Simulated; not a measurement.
# The cost of calculations on Cd2O2

Cd2O2 has 4 atoms, and is taken here with a charge of −1 and with spin multiplicity 4, which need not be its ground state. A geometry optimisation at the PBE0-D4/def2-TZVPD level (160 basis functions) needed 1.7 min, on 4 threads of an Intel Xeon at 2.5 GHz. Every run below took under five minutes.

Neighbour distances at the start: Cd–O 1.93 to 2.16 Å. Geometry optimisation, computed with an electronic-structure code. Settings: def2-TZVPD (160 functions); unrestricted; no search from other starts; core potential. PBE0-D4 took 1.7 min on 4 threads of an Intel Xeon at 2.5 GHz. Result: energy −485.80303 hartree.

The geometry is the same as at the start above. Single point with forces, run with an electronic-structure code. Settings: STO-3G (64 functions); unrestricted; no search from other starts. r²SCAN0-D3(BJ)-ATM took 14 s on 4 threads of an Intel Xeon at 2.5 GHz. Result: energy −10975.56945 hartree.

The PBE0-D4/def2-TZVPD run was launched with `dft run in.yaml --threads 4 --pin off --events-out ev --progress --plain --max-ram 3916MiB`.

Each time is the wall time of a single run on a host shared with other jobs, which makes it rough. The times of the program are those of a development build of December 2026. Results belong to these settings; their convergence is not shown here.
